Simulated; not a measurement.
# Timings for CGeO: PBE, CCSDT(Q) and more

CGeO has 3 atoms, and is taken here as neutral and with spin multiplicity 1. A run at the CCSDT(Q)/cc-pVTZ level (103 basis functions) finished in 22 s, on one NVIDIA H100 GPU and 2 threads of an AMD EPYC 7R13 (Zen 3). Every run below took under a minute.

Neighbour distances: Ge–O 1.62 Å, Ge–C 1.91 Å. Single points, run with an electronic-structure code.

| Method | Basis | Energy (hartree) | Correlation energy (hartree) | Wall time | Hardware | Notes |
| --- | --- | --- | --- | --- | --- | --- |
| PBE | cc-pVTZ (103 functions) | −2189.76770 | – | 15 s | 1 thread, AMD EPYC 7R13 (Zen 3) | unrestricted |
| r²SCAN | cc-pVTZ (103 functions) | −2190.13503 | – | 18 s | 1 thread, AMD EPYC 7R13 (Zen 3) | unrestricted |
| HF | cc-pVTZ (103 functions) | −2187.96077 | – | 17 s | 1 thread, AMD EPYC 7R13 (Zen 3) | unrestricted |
| B3LYP | cc-pVTZ (103 functions) | −2190.24017 | – | 17 s | 1 thread, AMD EPYC 7R13 (Zen 3) | unrestricted |
| PBE0 | cc-pVTZ (103 functions) | −2189.80020 | – | 16 s | 1 thread, AMD EPYC 7R13 (Zen 3) | unrestricted |
| ωB97M-V | cc-pVTZ (103 functions) | −2190.03569 | – | 43 s | 1 thread, AMD EPYC 7R13 (Zen 3) | unrestricted |
| B2PLYP | cc-pVTZ (103 functions) | −2189.70820 | – | 19 s | 1 thread, AMD EPYC 7R13 (Zen 3) | 16 frozen orbitals; unrestricted |
| MP2 | cc-pVDZ (55 functions) | −2188.18660 | −0.38620 | 1.9 s | 1 thread, Arm Neoverse V1 | 16 frozen orbitals |
| RPA@PBE | cc-pVTZ (103 functions) | −2188.64525 | −0.74812 | 21 s | 1 thread, AMD EPYC 7R13 (Zen 3) | 16 frozen orbitals; unrestricted |
| SC-NEVPT2(6,4) | cc-pVDZ (55 functions) | −2188.17090 | – | 3.0 s | 1 thread, Arm Neoverse V1 | frozen core; no search from other starts |
| CCSD(T) | cc-pVTZ (103 functions) | −2188.42651 | −0.51375 | 11 s | 1 thread, AMD EPYC 7R13 (Zen 3) | 16 frozen orbitals |
| CCSD(T) | def2-QZVPP (203 functions) | −2188.46831 | −0.54212 | 39 s | 1 thread, Arm Neoverse V2 | 16 frozen orbitals |
| CCSDT(Q) | cc-pVTZ (103 functions) | −2188.43600 | −0.52324 | 22 s | 1 × NVIDIA H100 + 2 threads, AMD EPYC 7R13 (Zen 3) | 16 frozen orbitals |

No ratio to PBE/cc-pVTZ is drawn for the higher levels, because of different hardware or settings or searches for a lower state. ⟨S²⟩ of the unrestricted determinant reaches 1.02, against 0.00 for a pure spin state. CCSDT(Q)/cc-pVTZ lies 9.49 millihartree below CCSD(T)/cc-pVTZ.

The CCSDT(Q)/cc-pVTZ run was launched with `dft run in.yaml --threads 2 --pin off --events-out ev --progress --plain --max-ram 24576MiB --backend cuda --devices 0, --max-vram 18GiB`.

Times are wall-clock times, each measured once on a shared host, where other jobs can slow it. Other jobs may have used the GPU too. The times of the program are those of a development build of December 2026. Unless noted, its times include a search for a lower state from other starts. Results belong to these settings; their convergence is not shown here.
